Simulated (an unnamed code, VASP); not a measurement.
# The cost of calculations on AlSi24O48

The system is a supercell of composition AlSi24O48 with a charge of +1 per cell. A run at the HSE06 level (73 atoms, 1×1×1 k mesh) finished in 7.3 min in VASP, on one NVIDIA H100 GPU and 4 MPI ranks on an AMD EPYC 7R13 (Zen 3).

Cell: 73 atoms, edges of 10.042, 10.042 and 11.019 Å, angles of 90°, 90° and 120°, 13.18 Å³ per atom. Single points with forces and stress, computed with VASP 6.6.1. Settings: a 1×1×1 k mesh; no spin polarisation.

| Method | Basis | Largest force (eV/Å) | Wall time | Hardware | Notes |
| --- | --- | --- | --- | --- | --- |
| PBE | PAW (Al, O, Si), 520 eV | 0.031 | 6.6 min | 1 MPI rank, AMD EPYC (Zen 5) | also fields on a grid |
| r²SCAN | PAW (Al, O, Si), 580 eV | 0.352 | 20 min | 1 MPI rank, Intel Xeon | also fields on a grid |
| HSE06 | PAW (Al, O, Si), 520 eV | 0.456 | 7.3 min | 1 × NVIDIA H100 + 4 MPI ranks, AMD EPYC 7R13 (Zen 3) | PRECFOCK = Fast |

No ratio to PBE is drawn for r²SCAN or HSE06, since the runs differ in hardware and settings. The times of r²SCAN and HSE06 include a first step with PBE, which took 6.0 min and 1.9 min.

The cell is the same as above. Single points with forces, run with the unnamed code. Settings: no spin polarisation. Each run used 8 threads of an Intel Xeon 6975P-C (Granite Rapids).

| Method | Basis | k mesh | Gap (eV) | Largest force (eV/Å) |
| --- | --- | --- | --- | --- |
| PBE | PAW (an earlier set), 420 eV | 1×1×1 shifted | 3.45 | 0.101 |
| r²SCAN | PAW (an earlier set), 500 eV | 1×1×1 | 3.46 | 0.350 |
| HSE06 | PAW (an earlier set), 420 eV | 1×1×1 | 4.23 | 0.430 |

No ratio to PBE is drawn for r²SCAN or HSE06, since the runs differ in settings.

Each step of the HSE06 (VASP) run was launched with `mpirun -np 4 vasp_gam > vasp.out`.

Times are wall-clock times, each measured once on a shared host, where other jobs can slow it. Other jobs may have used the GPU too. Gaps lie between the cell's highest filled and lowest empty level on the k mesh. The 1×1×1 mesh is coarse, and a denser one would cost more. Results belong to these settings; their convergence is not shown here.
